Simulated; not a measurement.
# W3Si4 at 2 levels of theory: results, times and hardware

The system is a slab of composition W3Si4. A relaxation of the atoms at the r²SCAN level (7 atoms, 11×11×1 k mesh) took 4.7 min, on 1 thread of an Intel Xeon Platinum 8259CL (Cascade Lake). Every run below took under five minutes.

Starting cell: 7 atoms, edges of 3.211, 3.211 and 22.805 Å, angles of 90°. Relaxation of the atoms, computed with an electronic-structure code. Settings: plane waves to 500 eV with PAW; an 11×11×1 k mesh; no spin polarisation. r²SCAN took 4.7 min on 1 thread of an Intel Xeon Platinum 8259CL (Cascade Lake). Result: no gap.

Another structure of this composition, at the start: 7 atoms, edges of 3.229, 3.229 and 22.867 Å, angles of 90°. Relaxation of the atoms, run with an electronic-structure code. Settings: plane waves to 420 eV with PAW; an 11×11×1 k mesh; no spin polarisation. PBE took 73 s on 1 thread of an Intel Xeon Platinum 8375C (Ice Lake). Result: no gap.

The r²SCAN run was launched with `dft run input.yaml --threads 1 --pin off --max-ram 2560MiB --backend cpu --events-out ev --progress --plain --runs-dir out`.

Times are wall-clock times, each measured once on a shared host, where other jobs can slow it. The times of the program are those of a development build of December 2026. The results hold for the settings shown, and need not be converged.
